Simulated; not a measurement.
Al4F2 at 3 levels of theory: results, times and hardware

Al4F2 has 6 atoms, and is taken here as neutral and with spin multiplicity 3, which need not be its ground state. A run at the PBE0-D4/def2-TZVPD level (252 basis functions) took 20 s, on 4 threads of an Arm Neoverse V1.

Neighbour distances: Al–Al 2.51 to 2.72 Å, Al–F 1.74 Å. Single points, computed with an electronic-structure code. Settings: def2-TZVPD (252 functions); unrestricted; no search from other starts. Hardware for each run: 4 threads of an Arm Neoverse V1.

Method    Energy (hartree)  Wall time  Notes
PBE-D4    −1168.91684       8.0 s      started from an earlier run
BHLYP-D4  −1169.54813       18 s       started from an earlier run
PBE0-D4   −1168.98609       20 s

No ratio to PBE-D4 is drawn for BHLYP-D4 or PBE0-D4, because of different settings or a start from an earlier run.

The PBE0-D4 run was launched with:
    dft run in.yaml --threads 4 --pin off --events-out ev --progress --plain --max-ram 4787MiB

Times are wall-clock times, each measured once on a shared host, where other jobs can slow it. The times of the program are those of a development build of December 2026. Results belong to these settings; their convergence is not shown here.
